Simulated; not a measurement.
# SrCuSbN3 at 2 levels of theory: results, times and hardware

The system is a crystal of composition SrCuSbN3. A run at the r²SCAN level (6 atoms, 12×12×4 k mesh) took 46 s, on 1 thread of an Arm Neoverse V2. Every run below took under five minutes.

Cell: 6 atoms, space group P3m1, edges of 3.308, 3.308 and 8.949 Å, angles of 90°, 90° and 120°, 14.13 Å³ per atom. Single points with forces and stress, computed with an electronic-structure code. Settings: a 12×12×4 k mesh; no spin polarisation. Each one ran with 1 thread of an Arm Neoverse V2.
- PBE (plane waves to 420 eV with PAW; also bands on a path, DOS, Bader charges, populations and fields on a grid): 2.0 min; no gap, pressure 0.0 GPa, largest force 0.007 eV/Å
- r²SCAN (plane waves to 500 eV with PAW): 46 s; no gap, pressure −4.0 GPa, largest force 0.381 eV/Å

No cost ratio is given, since the runs differ in settings.

The r²SCAN run was launched with `dft run input.yaml --threads 1 --pin off --max-ram 2560MiB --backend cpu --events-out ev --progress --plain --runs-dir out`.

Each time is the wall time of a single run on a shared host, where other jobs can slow it. The times of the program are those of a development build of December 2026. Results belong to these settings; their convergence is not shown here.
